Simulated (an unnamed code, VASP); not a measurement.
# W2S6: results and run times by method

The system is a slab of composition W2S6. A run at the r²SCAN level (8 atoms, 9×9×1 k mesh) took 7.7 min in the unnamed code, on 1 thread of an Intel Xeon Platinum 8259CL (Cascade Lake).

Cell: 8 atoms, edges of 3.146, 3.146 and 54.658 Å, angles of 90°, 90° and 120°. Single point with forces and stress, run with VASP 6.6.1. Settings: plane waves to 520 eV with PAW (S, W_sv); a 9×9×1 k mesh; no spin polarisation; PBEsol. Result: no gap, largest force 0.022 eV/Å.

Another structure of this composition: 8 atoms, edges of 3.181, 3.181 and 52.723 Å, angles of 90°, 90° and 120°. Single point with forces and stress, computed with the unnamed code. Settings: plane waves to 500 eV with PAW; a 9×9×1 k mesh; no spin polarisation. r²SCAN took 7.7 min on 1 thread of an Intel Xeon Platinum 8259CL (Cascade Lake). Result: no gap, largest force 0.015 eV/Å.

The r²SCAN run was launched with `dft run input.yaml --threads 1 --pin off --max-ram 2560MiB --backend cpu --events-out ev --progress --plain --runs-dir out`.

Times are wall-clock times, each measured once on a shared host, where other jobs can slow it. The times of the unnamed code are those of a development build of December 2026. Results belong to these settings; their convergence is not shown here.
